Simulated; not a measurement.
# Timings for CH2BOSi: PBE, CCSD(T) and more

CH2BOSi has 6 atoms, and is taken here as neutral and with spin multiplicity 2. A run at the CCSD(T)/def2-TZVPP level (163 basis functions) took 1.7 min, on 2 threads of an Arm Neoverse V2. Every run below took under five minutes.

Neighbour distances include: Si–O 1.65 Å, Si–C 1.72 Å, B–Si 2.06 Å, B–O 1.47 Å. Single points, computed with an electronic-structure code. Settings: def2-TZVPP (163 functions); unrestricted. Hardware for each run: 2 threads of an Arm Neoverse V2.
- PBE-D4: 3.9 s; energy −428.52533 hartree
- r²SCAN-D4: 10 s; energy −428.74094 hartree
- B3LYP-D4: 6.0 s; energy −428.86711 hartree
- PBE0-D4: 6.0 s; energy −428.55431 hartree
- ωB97M-V: 23 s; energy −428.77014 hartree
- CCSD(T) (8 frozen orbitals): 1.7 min; energy −428.10452 hartree, correlation energy −0.61759 hartree

No ratio to PBE-D4 is drawn for the higher levels, because of different settings or searches for a lower state.

The CCSD(T) run was launched with `dft run in.yaml --threads 2 --pin off --events-out ev --progress --plain --max-ram 4352MiB`.

Times are wall-clock times, each measured once on a host shared with other jobs, which makes it rough. The program was a development build of December 2026, and later builds may differ in speed. Unless noted, its times include a search for a lower state from other starts. Results belong to these settings; their convergence is not shown here.
